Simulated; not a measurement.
Timings for SnSiNH6OF: PBE, CCSD(T) and more

SnSiNH6OF (SMILES [NH2][SnH]([OH])[SiH2]F) has 11 atoms, and is taken here as neutral and with spin multiplicity 1. A run at the CCSD(T)/def2-TZVPP level (269 basis functions) finished in 3.3 s, on one NVIDIA H100 GPU and 2 threads of an AMD EPYC 7R13 (Zen 3). Every run below took under five minutes.

Neighbour distances include: Sn–Si 2.58 Å, Sn–O 1.97 Å, Sn–N 2.02 Å, Si–F 1.61 Å. Single points, run with an electronic-structure code. Settings: core potential.

Method     Basis                       Energy (hartree)  Correlation energy (hartree)  HOMO–LUMO gap (eV)  Dipole (D)  Wall time  Hardware                                            Notes
PBE-D4     def2-TZVPP (269 functions)  −737.02586        –                             4.14                2.14        4.1 s      2 threads, AMD EPYC 7R13 (Zen 3)                    also forces
r²SCAN-D4  def2-TZVPP (269 functions)  −737.36609        –                             4.70                2.21        7.0 s      2 threads, AMD EPYC 7R13 (Zen 3)                    also forces
B3LYP-D4   def2-TZVPP (269 functions)  −737.53127        –                             5.81                2.28        8.0 s      2 threads, AMD EPYC 7R13 (Zen 3)                    also forces
PBE0-D4    def2-TZVPP (269 functions)  −737.06568        –                             6.25                –           5.5 s      2 threads, AMD EPYC 7R13 (Zen 3)
ωB97M-V    def2-TZVPP (269 functions)  −737.27267        –                             10.09               2.31        18 s       2 threads, AMD EPYC 7R13 (Zen 3)                    also forces
B2PLYP     def2-TZVPP (269 functions)  −736.94422        –                             –                   –           10 s       2 threads, AMD EPYC 7R13 (Zen 3)                    12 frozen orbitals
MP2        def2-QZVPP (503 functions)  −736.19478        −1.44486                      –                   –           2.9 s      1 × NVIDIA H100 + 2 threads, AMD EPYC 7R13 (Zen 3)  12 frozen orbitals
CCSD(T)    def2-TZVPP (269 functions)  −735.94961        −1.22287                      –                   –           3.3 s      1 × NVIDIA H100 + 2 threads, AMD EPYC 7R13 (Zen 3)  12 frozen orbitals

On like hardware and at like settings, r²SCAN-D4/def2-TZVPP took about 1.7 times as long as PBE-D4/def2-TZVPP, and ωB97M-V/def2-TZVPP about 4.4 times. No ratio to PBE-D4/def2-TZVPP is drawn for some of the others, since the runs differ in hardware or settings.

Neighbour distances at the start include: Sn–Si 2.61 Å, Sn–O 2.02 Å, Sn–N 2.06 Å, Si–F 1.65 Å. Geometry optimisation, computed with an electronic-structure code. Settings: def2-TZVP (216 functions); core potential. PBE0-D4 took 82 s on one NVIDIA H100 GPU and 2 threads of an AMD EPYC 7R13 (Zen 3). Result: energy −737.06172 hartree, dipole 2.32 D.

The CCSD(T)/def2-TZVPP run was launched with:
    dft run in.yaml --threads 2 --pin off --events-out ev --progress --plain --max-ram 22528MiB --backend cuda --devices 0, --max-vram 18GiB

Each time is the wall time of a single run on a host shared with other jobs, which makes it rough. Other jobs may have used the GPU too. The times of the program are those of a development build of December 2026. Unless noted, its times include a search for a lower state from other starts. Results belong to these settings; their convergence is not shown here.
